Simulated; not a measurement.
# C4H8F at 2 levels of theory: results, times and hardware

C4H8F (SMILES C[CH+]CCF) has 13 atoms, and is taken here with a charge of +1 and with spin multiplicity 1. A run at the r²SCAN-D4/def2-SVP level (110 basis functions) needed 1.4 s, on 2 threads of an Intel Xeon at 2.7 GHz.

Neighbour distances: C–F 1.36 Å, C–C 1.42 to 1.54 Å, C–H 1.09 to 1.11 Å. Single points, computed with an electronic-structure code. Hardware for each run: 2 threads of an Intel Xeon at 2.7 GHz.

| Method | Basis | Energy (hartree) | Wall time | Notes |
| --- | --- | --- | --- | --- |
| r²SCAN-D4 | def2-SVP (110 functions) | −256.41092 | 1.4 s | no search from other starts |
| HF | STO-3G (33 functions) | −252.04321 | 0.22 s |  |

No cost ratio is given, since the runs differ in settings.

The r²SCAN-D4/def2-SVP run was launched with `dft run input.yaml --threads 2 --pin off --max-ram 4350MiB --events-out events.jsonl --progress --plain --runs-dir runs`.

Each time is the wall time of a single run on a host shared with other jobs, which makes it rough. The program was a development build of December 2026, and later builds may differ in speed. Unless noted, its times include a search for a lower state from other starts. The results hold for the settings shown, and need not be converged.
